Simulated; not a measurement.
# In64P65: results and run times by method

The system is a supercell of composition In64P65. A run at the HSE06 level (129 atoms, 1×1×1 shifted k mesh) needed 5.8 min, on one NVIDIA GB200 GPU and 8 threads of an Arm Neoverse V2.

Cell: 129 atoms, edges of 16.626 Å, angles of 60°, 25.19 Å³ per atom. Single point with forces, populations and analysis of states, run with an electronic-structure code. Settings: plane waves to 420 eV with PAW; a 1×1×1 shifted k mesh; spin-polarised; symmetry off; total moment held. HSE06 took 5.8 min on one NVIDIA GB200 GPU and 8 threads of an Arm Neoverse V2. Result: largest force 0.110 eV/Å.

At one k point in this cell, the results of HSE06 may be off.

Starting cell: 129 atoms, edges of 16.626 Å, angles of 60°, 25.19 Å³ per atom. Its atoms' positions may differ from those above. Relaxation of the atoms, run with an electronic-structure code. Further output: populations. Settings: plane waves to 420 eV with PAW; a 1×1×1 shifted k mesh; spin-polarised; symmetry off. PBEsol took 35 s on one NVIDIA GB200 GPU and 8 threads of an Arm Neoverse V2. Result: gap 0.06 eV, net moment 2.88 μB.

The HSE06 run was launched with `dft run in.yaml --threads 8 --pin off --max-ram 118750MiB --runs-dir r --events-out ev --progress --plain --backend cuda --devices 0, --max-vram 170GiB`.

Each time is the wall time of a single run on a host shared with other jobs, which makes it rough. Other jobs may have used the GPU too. The program was a development build of December 2026, and later builds may differ in speed. With spin, its times can include a search for a lower state. Gaps lie between the cell's highest filled and lowest empty level on the k mesh. Results belong to these settings; their convergence is not shown here.
